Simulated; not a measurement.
# How long does PBE0 take for C12H8ClI?

C12H8ClI has 22 atoms, and is taken here as neutral and with spin multiplicity 3, which need not be its ground state. A run at the PBE0-D4/def2-TZVP level (507 basis functions) took 2.2 min, on 4 threads of an Arm Neoverse V1. Every run below took under five minutes.

Neighbour distances: C–I 2.12 Å, C–Cl 1.74 Å, C–C 1.40 to 1.49 Å, C–H 1.09 Å. Single points, computed with an electronic-structure code. Settings: def2-TZVP (507 functions); unrestricted; no search from other starts; core potential. Each one ran with 4 threads of an Arm Neoverse V1.
- PBE-D4 (started from an earlier run): 43 s; energy −1219.27748 hartree
- PBE0-D4: 2.2 min; energy −1219.37109 hartree

No ratio is drawn from the two times, since the runs differ in settings.

The PBE0-D4 run was launched with `dft run in.yaml --threads 4 --pin off --events-out ev --progress --plain --max-ram 9574MiB`.

Each time is the wall time of a single run on a shared host, where other jobs can slow it. The times of the program are those of a development build of December 2026. The results hold for the settings shown, and need not be converged.
